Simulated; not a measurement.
# Timings for NbPS: PBE and r²SCAN

The system is a crystal of composition NbPS. A run at the r²SCAN level (6 atoms, 8×8×8 k mesh) took 37 s, on 2 threads of an AMD EPYC 7R13 (Zen 3). Every run below took under five minutes.

Cell: 6 atoms, space group Immm, edges of 6.635 Å, angles of 149.4°, 138.4° and 52.5°, 16.36 Å³ per atom. Single points, run with an electronic-structure code. Settings: an 8×8×8 k mesh; no spin polarisation. Each run used 2 threads of an AMD EPYC 7R13 (Zen 3).
- PBE (plane waves to 420 eV with PAW; also fields on a grid and optical spectra): 3.8 min; no gap
- r²SCAN (plane waves to 500 eV with PAW; also bands on a path and Wannier functions): 37 s; no gap

No ratio is drawn from the two times, since the runs differ in settings.

Starting cell: 6 atoms, space group Immm, edges of 4.749, 3.456 and 6.654 Å, angles of 74.9°, 110.9° and 90°, 16.33 Å³ per atom. Relaxation of cell and atoms, computed with an electronic-structure code. Settings: plane waves to 500 eV with PAW; a 5×5×5 k mesh; no spin polarisation. r²SCAN took 2.7 min on 1 thread of an Arm Neoverse N1. Result: relaxed volume 16.34 Å³/atom, no gap.

The r²SCAN (single point) run was launched with `dft run input.yaml --threads 2 --pin off --max-ram 20275MiB --backend cpu --events-out ev --progress --plain --runs-dir out`.

Times are wall-clock times, each measured once on a shared host, where other jobs can slow it. The times of the program are those of a development build of December 2026. The results hold for the settings shown, and need not be converged.
